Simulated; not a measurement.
# How long does r²SCAN take for CH9NSbSi?

CH9NSbSi has 13 atoms, and is taken here with a charge of +1 and with spin multiplicity 1. A run at the r²SCAN-D4/def2-SVP level (117 basis functions) took 2.0 s, on 2 threads of an Arm Neoverse V2. Every run below took under ten seconds.

Neighbour distances include: C–Sb 2.17 Å, Si–N 1.69 Å, Sb–H 1.71 to 2.08 Å, Si–H 1.45 to 1.68 Å. Single points, run with an electronic-structure code. Hardware for each run: 2 threads of an Arm Neoverse V2.
- r²SCAN-D4 (def2-SVP, 117 functions; no search from other starts; core potential): 2.0 s; energy −627.59110 hartree
- HF (STO-3G, 55 functions): 0.36 s; energy −6633.16962 hartree

No cost ratio is given, since the runs differ in settings.

The r²SCAN-D4/def2-SVP run was launched with `dft run input.yaml --threads 2 --pin off --max-ram 4350MiB --events-out events.jsonl --progress --plain --runs-dir runs`.

Times are wall-clock times, each measured once on a host shared with other jobs, which makes it rough. The times of the program are those of a development build of December 2026. Unless noted, its times include a search for a lower state from other starts. Results belong to these settings; their convergence is not shown here.
